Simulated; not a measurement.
# Li6H5 at 3 levels of theory: results, times and hardware

Li6H5 has 11 atoms, and is taken here as neutral and with spin multiplicity 2. A run at the PBE0-D4/def2-TZVP level (114 basis functions) finished in 4.1 s, on 4 threads of an Arm Neoverse V2.

Neighbour distances: Li–Li 2.52 to 2.74 Å, Li–H 1.73 to 1.99 Å. Single points, run with an electronic-structure code. Settings: def2-TZVP (114 functions); unrestricted. Hardware for each run: 4 threads of an Arm Neoverse V2.
- PBE-D4 (no search from other starts; started from an earlier run): 1.6 s; energy −48.01198 hartree
- r²SCAN-D4 (no search from other starts; started from an earlier run): 3.0 s; energy −48.12887 hartree
- PBE0-D4: 4.1 s; energy −48.04477 hartree

No ratio to PBE-D4 is drawn for r²SCAN-D4 or PBE0-D4, because of different settings or a start from an earlier run.

The PBE0-D4 run was launched with `dft run in.yaml --threads 4 --pin off --events-out ev --progress --plain --max-ram 3916MiB`.

Each time is the wall time of a single run on a shared host, where other jobs can slow it. The program was a development build of December 2026, and later builds may differ in speed. Unless noted, its times include a search for a lower state from other starts. Results belong to these settings; their convergence is not shown here.
